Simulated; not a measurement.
The cost of calculations on BaCu2

The system is a crystal of composition BaCu2. A relaxation of cell and atoms at the r²SCAN level (3 atoms, 12×12×10 k mesh) took 4.7 min, on 1 thread of an Arm Neoverse V1. Every run below took under five minutes.

Starting cell: 3 atoms, space group P6/mmm, edges of 4.783, 4.783 and 4.154 Å, angles of 90°, 90° and 120°, 27.43 Å³ per atom. Relaxation of cell and atoms, run with an electronic-structure code. Settings: plane waves to 500 eV with PAW; a 12×12×10 k mesh; no spin polarisation. r²SCAN took 4.7 min on 1 thread of an Arm Neoverse V1. Result: relaxed volume 24.53 Å³/atom, no gap.

Starting cell: 3 atoms, space group P6/mmm, edges of 4.729, 4.729 and 4.062 Å, angles of 90°, 90° and 120°, 26.23 Å³ per atom. Relaxation of cell and atoms, computed with an electronic-structure code. Settings: plane waves to 420 eV with PAW; a 12×12×10 k mesh; no spin polarisation. PBEsol took 1.8 min on 1 thread of an Arm Neoverse V1. Result: relaxed volume 23.36 Å³/atom, no gap.

The r²SCAN run was launched with:
    dft run input.yaml --threads 1 --pin off --max-ram 2560MiB --backend cpu --events-out ev --progress --plain --runs-dir out

Each time is the wall time of a single run on a host shared with other jobs, which makes it rough. The program was a development build of December 2026, and later builds may differ in speed. The results hold for the settings shown, and need not be converged.
